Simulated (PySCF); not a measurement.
# C5H5BF2: results and run times by method

C5H5BF2 has 13 atoms, and is taken here as neutral and with spin multiplicity 1. An NMR calculation at the PBE0/pcSseg-1 level (161 basis functions) finished in 22 s in PySCF, on 1 thread of an Intel Xeon Platinum 8259CL (Cascade Lake). Every run below took under a minute.

Neighbour distances: B–F 1.33 Å, C–C 1.35 to 1.50 Å, B–C 1.53 Å, C–H 1.09 to 1.11 Å. NMR calculations, run with PySCF 2.14.0 (with in-house routines). Settings: pcSseg-1 (161 functions); density fitting; continuum solvent, dichloromethane. Each one ran with 1 thread of an Intel Xeon Platinum 8259CL (Cascade Lake).

| Method | Mean C shielding (ppm) | Mean H shielding (ppm) | HOMO–LUMO gap (eV) | Wall time |
| --- | --- | --- | --- | --- |
| revPBE | 53.6 | 25.46 | 3.46 | 20 s |
| PBE0 | 54.3 | 25.34 | 5.31 | 22 s |

With matching settings and hardware, PBE0 took about 1.1 times as long as revPBE.

Times are wall-clock times, each measured once on a shared host, where other jobs can slow it. The results hold for the settings shown, and need not be converged.
